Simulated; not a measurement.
# Timings for CGe2: PBE, PBE0 and more

CGe2 has 3 atoms, and is taken here with a charge of −1 and with spin multiplicity 2. A run at the PBE0-D4/def2-TZVPD level (145 basis functions) took 3.8 s, on 4 threads of an Arm Neoverse V1. Every run below took under ten seconds.

Neighbour distances: Ge–C 1.78 Å. Single points, run with an electronic-structure code. Settings: def2-TZVPD (145 functions); unrestricted. Each run used 4 threads of an Arm Neoverse V1.

| Method | Energy (hartree) | Wall time | Notes |
| --- | --- | --- | --- |
| PBE-D4 | −4191.41390 | 2.0 s | no search from other starts; started from an earlier run |
| r²SCAN-D4 | −4192.03967 | 6.0 s | no search from other starts; started from an earlier run |
| PBE0-D4 | −4191.50792 | 3.8 s |  |

No ratio to PBE-D4 is drawn for r²SCAN-D4 or PBE0-D4, because of different settings or a start from an earlier run. The highest filled level lies above zero in at least one run, where the extra charge is then held only by the finite basis.

The PBE0-D4 run was launched with `dft run in.yaml --threads 4 --pin off --events-out ev --progress --plain --max-ram 3916MiB`.

Times are wall-clock times, each measured once on a host shared with other jobs, which makes it rough. The times of the program are those of a development build of December 2026. Unless noted, its times include a search for a lower state from other starts. Results belong to these settings; their convergence is not shown here.
